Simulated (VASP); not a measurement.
# What PBE and r²SCAN cost for Zr3H

The system is a crystal of composition Zr3H. A run at the r²SCAN level (4 atoms, 12×12×6 k mesh) finished in 11 min in VASP, with 1 MPI rank on an Intel Xeon.

Cell: 4 atoms, space group P3m1, edges of 3.257, 3.257 and 8.023 Å, angles of 90°, 90° and 120°, 18.43 Å³ per atom. Single points with forces and stress, run with VASP 6.6.1. Settings: a 12×12×6 k mesh; no spin polarisation.

| Method | Basis | Gap (eV) | Pressure (GPa) | Largest force (eV/Å) | Wall time | Hardware |
| --- | --- | --- | --- | --- | --- | --- |
| PBE | PAW (H, Zr_sv), 520 eV | none | 0.0 | 0.004 | 2.8 min | 1 MPI rank, Intel Xeon Platinum 8488C (Sapphire Rapids) |
| r²SCAN | PAW (H, Zr_sv), 550 eV | none | 0.4 | 0.078 | 11 min | 1 MPI rank, Intel Xeon |

No ratio is drawn from the two times, since the runs differ in hardware and settings. The time of r²SCAN includes a first step with PBE, which took 2.4 min.

Each step of the r²SCAN run was launched with `mpirun -np 1 vasp_std > vasp.out`.

Each time is the wall time of a single run on a shared host, where other jobs can slow it. The results hold for the settings shown, and need not be converged.
